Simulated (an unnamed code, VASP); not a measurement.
Rh12 at 2 levels of theory: results, times and hardware

The system is a slab of composition Rh12. A run at the r²SCAN+rVV10 level (12 atoms, 9×9×1 k mesh) finished in 23 s in the unnamed code, on one NVIDIA H100 GPU and 2 threads of an AMD EPYC 7R13 (Zen 3).

Cell: 12 atoms, edges of 4.754, 4.754 and 28.556 Å, angles of 90°, 90° and 120°. Single point with forces, computed with the unnamed code. Settings: plane waves to 500 eV with PAW (an earlier set); a 9×9×1 k mesh; no spin polarisation. r²SCAN+rVV10 took 23 s on one NVIDIA H100 GPU and 2 threads of an AMD EPYC 7R13 (Zen 3). Result: no gap, largest force 0.360 eV/Å.

Another structure of this composition: 12 atoms, edges of 5.365, 5.365 and 20.380 Å, angles of 90°, 90° and 120°. Single point with forces, stress and fields on a grid, run with VASP 6.6.1. Settings: plane waves to 520 eV with PAW (Rh_pv); a 4×4×1 k mesh; no spin polarisation; PBE-D3(BJ), with 1 MPI rank on an Intel Xeon Platinum 8259CL (Cascade Lake). Result: no gap, largest force 0.009 eV/Å.

Times are wall-clock times, each measured once on a shared host, where other jobs can slow it. Other jobs may have used the GPU too. The unnamed code was a development build of December 2026, and later builds may differ in speed. Results belong to these settings; their convergence is not shown here.
